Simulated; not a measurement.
# GeSiHF2: results and run times by method

GeSiHF2 (SMILES F[SiH]=[Ge+][F]) has 5 atoms, and is taken here with a charge of +1 and with spin multiplicity 1. A run at the r²SCAN-D4/def2-SVP level (83 basis functions) finished in 0.96 s, on 1 thread of an Intel Xeon 6975P-C (Granite Rapids).

Neighbour distances: Ge–Si 2.69 Å, Ge–F 1.74 Å, Si–F 1.60 Å, Si–H 1.47 Å. Single points, computed with an electronic-structure code. Hardware for each run: 1 thread of an Intel Xeon 6975P-C (Granite Rapids).

| Method | Basis | Energy (hartree) | HOMO–LUMO gap (eV) | Wall time | Notes |
| --- | --- | --- | --- | --- | --- |
| r²SCAN-D4 | def2-SVP (83 functions) | −2565.89484 | 2.40 | 0.96 s | no search from other starts |
| HF | STO-3G (38 functions) | −2533.80724 | – | 0.18 s |  |

No cost ratio is given, since the runs differ in settings.

The r²SCAN-D4/def2-SVP run was launched with `dft run input.yaml --threads 1 --pin off --max-ram 2610MiB --events-out events.jsonl --progress --plain --runs-dir runs`.

Times are wall-clock times, each measured once on a shared host, where other jobs can slow it. The program was a development build of December 2026, and later builds may differ in speed. Unless noted, its times include a search for a lower state from other starts. Results belong to these settings; their convergence is not shown here.
